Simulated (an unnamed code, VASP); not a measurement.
# What PBE and G₀W₀@PBE cost for LaN

The system is a crystal of composition LaN. A run at the G₀W₀@PBE level (4 atoms, 4×4×4 k mesh) finished in 64 min in VASP, with 1 MPI rank on an AMD EPYC 7R43 (Zen 3).

Cell: 4 atoms, space group P4/nmm, edges of 4.458, 4.458 and 3.756 Å, angles of 90°, 18.67 Å³ per atom. Single points, run with VASP 6.6.1. Settings: no spin polarisation.

| Method | Basis | k mesh | Gap (eV) | Pressure (GPa) | Largest force (eV/Å) | Wall time | Hardware | Notes |
| --- | --- | --- | --- | --- | --- | --- | --- | --- |
| LDA | PAW (La, N), 520 eV | 6×6×8 | 1.62 | −6.7 | 0.236 | 2.6 min | 1 MPI rank, Intel Xeon 6975P-C (Granite Rapids) | also forces, stress and bands on a path |
| PBE | PAW (La, N), 520 eV | 7×7×8 | 1.72 | −0.2 | 0.042 | 70 s | 1 MPI rank, Intel Xeon Platinum 8488C (Sapphire Rapids) | also forces, stress and field gradients |
| r²SCAN | PAW (La, N), 520 eV | 6×6×8 | 2.02 | −1.2 | 0.008 | 9.4 min | 1 MPI rank, Intel Xeon 6975P-C (Granite Rapids) | also forces, stress and bands on a path |
| B3LYP | PAW (La, N), 520 eV | 4×4×4 | 2.98 | 2.4 | 0.062 | 53 min | 1 MPI rank, Intel Xeon | also forces, stress and fields on a grid |
| PBE0 | PAW (La, N), 520 eV | 4×4×6 | 3.16 | −2.2 | 0.202 | 42 min | 4 MPI ranks, Intel Xeon Platinum 8375C (Ice Lake) | also forces and stress |
| G₀W₀@LDA | PAW (La_GW, N_GW), 500 eV | 4×4×4 | 1.95 | – | – | 13 min | 4 MPI ranks, Intel Xeon Platinum 8488C (Sapphire Rapids) | 327 bands; screening to 150 eV; PRECFOCK = Fast |
| G₀W₀@PBE | PAW (La_GW, N_GW), 450 eV | 4×4×4 | 1.89 | – | – | 64 min | 1 MPI rank, AMD EPYC 7R43 (Zen 3) | 327 bands; screening to 150 eV; PRECFOCK = Fast |
| evGW₀@LDA | PAW (La_GW, N_GW), 500 eV | 4×4×4 | 2.10 | – | – | 26 min | 4 MPI ranks, Intel Xeon Platinum 8559C (Emerald Rapids) | 327 bands; screening to 150 eV; 4 iterations; PRECFOCK = Fast |

With matching settings and hardware, r²SCAN took about 3.6 times as long as LDA. No ratio to LDA is drawn for the other higher levels, since the runs differ in hardware and settings. From LDA to r²SCAN the gap goes from 1.62 to 2.02 eV. The 1.95 eV of G₀W₀@LDA is a quasiparticle gap; its starting point has 1.63 eV. The times of B3LYP and PBE0 include a first step with PBE, which took 22 s and 16 s. Of the 26 min for evGW₀@LDA, the GW step itself took 25 min.

The starting cell is the same as above. Relaxations of cell and atoms, computed with the unnamed code. Settings: plane waves to 420 eV with PAW; no spin polarisation.

| Method | k mesh | Relaxed volume (Å³/atom) | Gap (eV) | Notes |
| --- | --- | --- | --- | --- |
| PBE | 6×6×8 | 18.70 | 1.72 | also fields on a grid |
| HSE06 | 4×4×4 | 18.29 | 2.41 |  |

Each step of the G₀W₀@PBE run was launched with `mpirun -np 1 vasp_std > vasp.out`.

Each time is the wall time of a single run on a host shared with other jobs, which makes it rough. Gaps are read on the k mesh, which can miss the band edges. Some runs may not have reached the lowest state. Results belong to these settings; their convergence is not shown here.
